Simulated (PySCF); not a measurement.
# C3H3ClN2O2: results and run times by method

C3H3ClN2O2 (SMILES COc1nnc(Cl)o1) has 11 atoms, and is taken here as neutral and with spin multiplicity 1. An NMR calculation at the PBE0/pcSseg-1 level (158 basis functions) took 25 s in PySCF, on 1 thread of an Intel Xeon Platinum 8488C (Sapphire Rapids). Every run below took under a minute.

Neighbour distances include: C–Cl 1.67 Å, C–O 1.31 to 1.42 Å, N–N 1.35 Å, C–N 1.28 to 1.29 Å. NMR calculations, run with PySCF 2.14.0 (with in-house routines). Settings: density fitting. Hardware for each run: 1 thread of an Intel Xeon Platinum 8488C (Sapphire Rapids).
- PBE0 (pcSseg-1, 158 functions; also field gradients and fields on a grid): 25 s; mean C shielding 56.7 ppm, mean H shielding 27.39 ppm, HOMO–LUMO gap 7.06 eV
- ωB97X (def2-SVP, 131 functions): 17 s; mean C shielding 73.9 ppm, mean H shielding 27.79 ppm, HOMO–LUMO gap 11.65 eV

No ratio is drawn from the two times, since the runs differ in settings.

Each time is the wall time of a single run on a host shared with other jobs, which makes it rough. The results hold for the settings shown, and need not be converged.
